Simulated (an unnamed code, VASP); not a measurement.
# Timings for In4N4: PBE and r²SCAN

The system is a slab of composition In4N4. A run at the r²SCAN level (8 atoms, 9×9×1 k mesh) finished in 65 min in VASP, with 1 MPI rank on an AMD EPYC 7R13 (Zen 3).

Cell: 8 atoms, edges of 3.547, 3.547 and 26.275 Å, angles of 90°, 90° and 120°. Single point with forces and stress, computed with VASP 6.6.1. Settings: plane waves to 580 eV with PAW (In_d, N); a 9×9×1 k mesh; no spin polarisation. r²SCAN took 65 min with 1 MPI rank on an AMD EPYC 7R13 (Zen 3). Result: no gap, largest force 1.888 eV/Å.

The forces show that the atoms are well away from equilibrium. The time of r²SCAN includes a first step with PBE, which took 9.4 min. A busy host probably lengthened the run of r²SCAN.

Another structure of this composition, at the start: 8 atoms, edges of 3.570, 3.570 and 24.474 Å, angles of 90°, 90° and 120°. Relaxation of the atoms, run with the unnamed code. Further output: fields on a grid. Settings: plane waves to 420 eV with PAW; a 12×12×1 k mesh; no spin polarisation; PBE. Result: no gap.

Each step of the r²SCAN run was launched with `mpirun -np 1 vasp_std > vasp.out`.

Each time is the wall time of a single run on a host shared with other jobs, which makes it rough. The results hold for the settings shown, and need not be converged.
